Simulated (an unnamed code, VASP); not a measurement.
# How long does r²SCAN take for HfFe?

The system is a crystal of composition HfFe. A relaxation of cell and atoms at the r²SCAN level (2 atoms, 14×14×14 k mesh) needed 5.4 min in the unnamed code, on 1 thread of an Arm Neoverse V1.

Starting cell: 2 atoms, space group Pm-3m, edges of 3.187 Å, angles of 90°, 16.19 Å³ per atom. Relaxation of cell and atoms, run with the unnamed code. Further output: populations. Settings: plane waves to 500 eV with PAW; a 14×14×14 k mesh; spin-polarised. r²SCAN took 5.4 min on 1 thread of an Arm Neoverse V1. Result: relaxed volume 15.24 Å³/atom, no gap.

Another cell: 2 atoms, space group Pm-3m, edges of 3.140 Å, angles of 90°, 15.48 Å³ per atom. Single point with populations and fields on a grid, computed with VASP 6.6.1. Settings: plane waves to 600 eV with PAW (Fe, Hf_pv); a 6×6×6 k mesh; spin-polarised; PBEsol. Result: no gap, pressure −7.6 GPa, net moment 0.14 μB.

The r²SCAN run was launched with `dft run input.yaml --threads 1 --pin off --max-ram 2560MiB --backend cpu --events-out ev --progress --plain --runs-dir out`.

Times are wall-clock times, each measured once on a shared host, where other jobs can slow it. The unnamed code was a development build of December 2026, and later builds may differ in speed. With spin, its times can include a search for a lower state. Some runs may not have reached the lowest state. The results hold for the settings shown, and need not be converged.
